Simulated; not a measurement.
# CH5NS2W: results and run times by method

CH5NS2W (SMILES [CH3][W]([NH2])(=[S])=[S]) has 10 atoms, and is taken here as neutral and with spin multiplicity 1. A run at the CCSD(T)/def2-TZVPP level (272 basis functions) needed 6.1 min, on 4 threads of an Arm Neoverse V1. Every run below took under ten minutes.

Neighbour distances include: W–S 2.13 Å, W–N 1.92 Å, W–C 2.11 Å, N–H 1.01 Å. Single points, computed with an electronic-structure code. Settings: core potential. Each one ran with 4 threads of an Arm Neoverse V1.

| Method | Basis | Energy (hartree) | Correlation energy (hartree) | HOMO–LUMO gap (eV) | Dipole (D) | Wall time | Notes |
| --- | --- | --- | --- | --- | --- | --- | --- |
| LDA | def2-TZVPP (272 functions) | −955.90959 | – | 2.87 | – | 2.1 s |  |
| revPBE-D4 | def2-TZVPP (272 functions) | −959.50763 | – | 2.89 | – | 3.4 s |  |
| B97M-V | def2-TZVPP (272 functions) | −959.36260 | – | 3.34 | – | 14 s |  |
| r²SCAN-D4 | def2-TZVPP (272 functions) | −959.51142 | – | 3.19 | 3.98 | 8.5 s | also forces |
| CAM-B3LYP-D4 | def2-TZVPP (272 functions) | −959.48524 | – | 6.94 | – | 6.0 s |  |
| HSE06-D4 | def2-TZVPP (272 functions) | −959.15444 | – | 3.93 | – | 5.5 s |  |
| PBE0-D4 | def2-TZVPP (272 functions) | −959.17493 | – | 4.70 | – | 5.5 s |  |
| B2PLYP | def2-TZVPP (272 functions) | −959.12715 | – | – | – | 9.5 s | 12 frozen orbitals |
| MP2 | def2-QZVPP (485 functions) | −958.26496 | −1.38257 | – | – | 28 s | 12 frozen orbitals |
| RPA@PBE | def2-TZVPP (272 functions) | −958.67109 | −1.89279 | – | – | 8.0 s | 12 frozen orbitals |
| CCSD(T) | def2-TZVPP (272 functions) | −958.17617 | −1.32175 | – | – | 6.1 min | 12 frozen orbitals |

With matching settings and hardware, B2PLYP/def2-TZVPP took about 4.5 times as long as LDA/def2-TZVPP, RPA@PBE/def2-TZVPP about 3.8 times and CCSD(T)/def2-TZVPP about 170 times. No ratio to LDA/def2-TZVPP is drawn for r²SCAN-D4/def2-TZVPP or MP2/def2-QZVPP, since the runs differ in settings.

The CCSD(T)/def2-TZVPP run was launched with `dft run in.yaml --threads 4 --pin off --events-out ev --progress --plain --max-ram 10444MiB`.

Each time is the wall time of a single run on a host shared with other jobs, which makes it rough. The program was a development build of December 2026, and later builds may differ in speed. Unless noted, its times include a search for a lower state from other starts. Results belong to these settings; their convergence is not shown here.
